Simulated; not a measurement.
# The cost of calculations on NaPb2

NaPb2 has 3 atoms, and is taken here with a charge of −1 and with spin multiplicity 1. A run at the CCSD(T)/def2-TZVPPD level (147 basis functions) finished in 23 s, on 4 threads of an Arm Neoverse V2, building on an earlier run.

Neighbour distances: Pb–Pb 2.82 Å, Na–Pb 3.11 Å. Single points, run with an electronic-structure code. Settings: no search from other starts; core potential; started from an earlier run. Each one ran with 4 threads of an Arm Neoverse V2.

| Method | Basis | Energy (hartree) | Correlation energy (hartree) | HOMO–LUMO gap (eV) | Wall time | Notes |
| --- | --- | --- | --- | --- | --- | --- |
| PBE-D4 | def2-TZVPD (147 functions) | −548.09405 | – | 0.81 | 1.4 s |  |
| revPBE-D4 | def2-TZVPD (147 functions) | −548.26175 | – | 0.78 | 1.4 s |  |
| r²SCAN-D4 | def2-TZVPD (147 functions) | −548.28503 | – | 1.02 | 3.4 s |  |
| CAM-B3LYP-D4 | def2-TZVPD (147 functions) | −548.05309 | – | 2.94 | 2.5 s |  |
| LC-ωPBE | def2-TZVPD (147 functions) | −548.08591 | – | 4.07 | 2.2 s |  |
| PBE0-D4 | def2-TZVPD (147 functions) | −548.03720 | – | 1.71 | 2.0 s |  |
| MP2 | def2-TZVPD (147 functions) | −546.59498 | −1.01527 | – | 2.5 s | 9 frozen orbitals |
| RPA@PBE | def2-TZVPD (147 functions) | −546.82890 | −1.28590 | – | 3.5 s | 9 frozen orbitals |
| CCSD(T) | def2-TZVPPD (147 functions) | −546.55484 | −0.97513 | – | 23 s | 9 frozen orbitals |

No ratio to PBE-D4/def2-TZVPD is drawn for the higher levels, because of different settings or a start from an earlier run. The highest filled level lies above zero in at least one run, where the extra charge is then held only by the finite basis.

The CCSD(T)/def2-TZVPPD run was launched with `dft run in.yaml --threads 4 --pin off --events-out ev --progress --plain --max-ram 3916MiB`.

Each time is the wall time of a single run on a host shared with other jobs, which makes it rough. The program was a development build of December 2026, and later builds may differ in speed. Results belong to these settings; their convergence is not shown here.
